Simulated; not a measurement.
# How long does r²SCAN take for CH4AlGeN?

CH4AlGeN has 8 atoms, and is taken here as neutral and with spin multiplicity 1. A run at the r²SCAN-D4/def2-SVP level (98 basis functions) finished in 3.3 s, on 2 threads of an Intel Xeon at 2.5 GHz (Skylake/Cascade Lake). Every run below took under ten seconds.

Neighbour distances include: Ge–N 1.90 Å, Ge–C 1.93 Å, Al–N 1.94 Å, Al–C 1.99 Å. Single points, run with an electronic-structure code. Hardware for each run: 2 threads of an Intel Xeon at 2.5 GHz (Skylake/Cascade Lake).
- r²SCAN-D4 (def2-SVP, 98 functions; no search from other starts): 3.3 s; energy −2414.14518 hartree, HOMO–LUMO gap 2.62 eV
- HF (STO-3G, 41 functions): 0.62 s; energy −2384.18491 hartree

No ratio is drawn from the two times, since the runs differ in settings.

The r²SCAN-D4/def2-SVP run was launched with `dft run input.yaml --threads 2 --pin off --max-ram 4350MiB --events-out events.jsonl --progress --plain --runs-dir runs`.

Times are wall-clock times, each measured once on a shared host, where other jobs can slow it. The times of the program are those of a development build of December 2026. Unless noted, its times include a search for a lower state from other starts. The results hold for the settings shown, and need not be converged.
